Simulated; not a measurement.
W24Se49: results and run times by method

The system is a supercell of composition W24Se49 with a charge of −1 per cell. A run at the HSE06 level (73 atoms, 1×1×1 shifted k mesh) needed 2.5 min, on one NVIDIA H100 GPU and 4 threads of an AMD EPYC 7R13 (Zen 3), building on an earlier run.

Cell: 73 atoms, edges of 11.258, 11.258 and 12.826 Å, angles of 90°, 90° and 120°, 19.29 Å³ per atom. Single points with forces, run with an electronic-structure code. Settings: spin-polarised; total moment held. Each run used one NVIDIA H100 GPU and 4 threads of an AMD EPYC 7R13 (Zen 3).

Method  Basis                         k mesh         Gap (eV)  Largest force (eV/Å)  Net moment (μB)  Wall time  Notes
PBE     PAW (an earlier set), 420 eV  2×2×2 shifted  0.25      0.089                 1.00             41 s       started from an earlier run; also populations, field gradients and analysis of states
r²SCAN  PAW (an earlier set), 500 eV  2×2×2 shifted  0.43      0.394                 1.00             26 s
HSE06   PAW (an earlier set), 420 eV  1×1×1 shifted  –         0.570                 –                2.5 min    started from an earlier run; also populations, field gradients and analysis of states

No ratio to PBE is drawn for r²SCAN or HSE06, since the runs differ in settings. At one k point in this cell, the results of HSE06 may be off.

Times are wall-clock times, each measured once on a host shared with other jobs, which makes it rough. Other jobs may have used the GPU too. The program was a development build of December 2026, and later builds may differ in speed. With spin, its times can include a search for a lower state. Gaps lie between the cell's highest filled and lowest empty level on the k mesh. The results hold for the settings shown, and need not be converged.
